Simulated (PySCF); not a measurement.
ReH2S2O2: results and run times by method

ReH2S2O2 has 7 atoms, and is taken here with a charge of +1 and with spin multiplicity 1. A run at the CAM-B3LYP level (106 basis functions) took 7.4 s in PySCF, on 2 threads of an Arm Neoverse V2, building on an earlier run. Every run below took under ten seconds.

Neighbour distances: Re–S 2.10 Å, Re–O 1.84 Å, O–H 0.98 Å. Single points with forces, run with PySCF 2.14.0. Settings: Re def2-SVP with ECP60, S def2-SVP, O def2-SVP, H def2-SVP (106 functions); density fitting; started from an earlier run. Each one ran with 2 threads of an Arm Neoverse V2.

Method     Energy (hartree)  HOMO–LUMO gap (eV)  Wall time
PBE        −1025.38912       2.14                5.9 s
M06-L      −1025.84255       2.31                8.8 s
HF         −1022.83381       8.97                2.9 s
CAM-B3LYP  −1025.68832       5.93                7.4 s

No ratio to PBE is drawn for M06-L or CAM-B3LYP, because of a start from an earlier run.

The CAM-B3LYP run was launched with:
    OMP_NUM_THREADS=2 python run.py

Times are wall-clock times, each measured once on a host shared with other jobs, which makes it rough. Results belong to these settings; their convergence is not shown here.
